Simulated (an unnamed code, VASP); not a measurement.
# Timings for NaH: PBE, G₀W₀@PBE and more

The system is a crystal of composition NaH. A run at the G₀W₀@PBE level (2 atoms, 6×6×6 k mesh) finished in 21 s in the unnamed code, on one NVIDIA H100 GPU and 2 threads of an AMD EPYC 7R13 (Zen 3).

Cell: 2 atoms, space group F-43m, edges of 3.673 Å, angles of 60°, 17.51 Å³ per atom. Single points, run with the unnamed code. Settings: no spin polarisation.

| Method | Basis | k mesh | Gap (eV) | Pressure (GPa) | Correlation energy (eV/atom) | Wall time | Hardware | Notes |
| --- | --- | --- | --- | --- | --- | --- | --- | --- |
| PBE | PAW, 420 eV | 8×8×8 | 3.61 | 0.2 | – | 1.2 s | 2 threads, Arm Neoverse V1 | also forces, stress and bands on a path |
| r²SCAN | PAW, 500 eV | 6×6×6 | 4.07 | 0.0 | – | 1.2 s | 4 threads, Arm Neoverse N1 | also forces and stress |
| HF | PAW, 420 eV | 6×6×6 | 11.07 | 1.4 | – | 19 s | 2 threads, Arm Neoverse V1 | also forces, stress, bands on a path and fields on a grid |
| HSE06 | PAW, 420 eV | 6×6×6 | 4.64 | 0.0 | – | 9.6 s | 4 threads, Arm Neoverse V1 | also forces, stress and bands on a path |
| PBE0 | PAW, 420 eV | 6×6×6 | 5.34 | 0.0 | – | 17 s | 2 threads, Arm Neoverse V1 | also forces, stress and bands on a path |
| RPA@PBE | norm-conserving potentials, 1197 eV | 4×4×4 | – | – | −6.272 | 87 s | 1 × NVIDIA H100 + 2 threads, AMD EPYC 7R13 (Zen 3) | response to 393 eV, extrapolated |
| G₀W₀@HSE06 | PAW, 420 eV | 6×6×6 | 6.58 | – | – | 31 s | 1 × NVIDIA H100 + 2 threads, AMD EPYC 7R13 (Zen 3) | 192 empty bands; screening to 180 eV; contour deformation |
| G₀W₀@PBE | PAW, 420 eV | 6×6×6 | 5.89 | – | – | 21 s | 1 × NVIDIA H100 + 2 threads, AMD EPYC 7R13 (Zen 3) | 372 empty bands; screening to 260 eV; contour deformation |
| G₀W₀@PBE0 | PAW, 420 eV | 6×6×6 | 6.88 | – | – | 39 s | 1 × NVIDIA H100 + 2 threads, AMD EPYC 7R13 (Zen 3) | 192 empty bands; screening to 180 eV; contour deformation |

No ratio to PBE is drawn for the higher levels, since the runs differ in hardware or settings. The 6.58 eV of G₀W₀@HSE06 is a quasiparticle gap; its starting point has 4.64 eV.

The cell is the same as above. Single points, run with VASP 6.6.1. Settings: a 6×6×6 k mesh; no spin polarisation.

| Method | Basis | Gap (eV) | Pressure (GPa) | Hardware | Notes |
| --- | --- | --- | --- | --- | --- |
| PBE | PAW (H, Na_pv), 520 eV | 3.63 | 0.2 | 1 MPI rank, Intel Xeon Platinum 8259CL (Cascade Lake) | also fields on a grid |
| r²SCAN | PAW (H, Na_pv), 520 eV | 4.07 | −0.2 | 1 MPI rank, AMD EPYC 7R13 (Zen 3) | also fields on a grid |
| HF | PAW (H, Na_pv), 520 eV | 11.08 | 1.4 | 1 MPI rank, Intel Xeon Platinum 8259CL (Cascade Lake) |  |
| HSE06 | PAW (H, Na_pv), 520 eV | 4.63 | 0.1 | 1 MPI rank, Intel Xeon Platinum 8259CL (Cascade Lake) | also fields on a grid |
| G₀W₀@PBE | PAW (H_GW, Na_sv_GW), 500 eV | 5.75 | – | 1 MPI rank, Intel Xeon Platinum 8259CL (Cascade Lake) | 61 bands; screening to 80 eV; PRECFOCK = Fast |

The gap is 1.00 eV wider with HSE06 than with PBE. The 5.75 eV of G₀W₀@PBE is a quasiparticle gap; its starting point has 3.63 eV.

The starting cell is the same as above. Relaxation of cell and atoms, run with the unnamed code. Settings: plane waves to 420 eV with PAW; a 6×6×6 k mesh; no spin polarisation. HSE06 took 21 s on 2 threads of an Arm Neoverse V1. Result: relaxed volume 17.55 Å³/atom, gap 4.64 eV.

Starting cell: 2 atoms, space group F-43m, edges of 3.691 Å, angles of 60°, 17.77 Å³ per atom. Relaxations of cell and atoms, run with VASP 6.6.1. Settings: plane waves to 600 eV with PAW (H, Na_pv); an 8×8×8 k mesh; no spin polarisation. Each run used 1 MPI rank on an Intel Xeon Platinum 8259CL (Cascade Lake).

| Method | Relaxed volume (Å³/atom) | Gap (eV) |
| --- | --- | --- |
| PBEsol | 17.35 | 3.40 |
| r²SCAN | 17.46 | 4.05 |

The cell relaxes to 17.46 Å³ per atom with r²SCAN, against 17.35 with PBEsol.

Each step of the r²SCAN (VASP, relaxation) run was launched with `mpirun -np 1 vasp_std > vasp.out`.

Each time is the wall time of a single run on a host shared with other jobs, which makes it rough. Other jobs may have used the GPU too. The unnamed code was a development build of December 2026, and later builds may differ in speed. Gaps are read on the k mesh, which can miss the band edges. The results hold for the settings shown, and need not be converged.
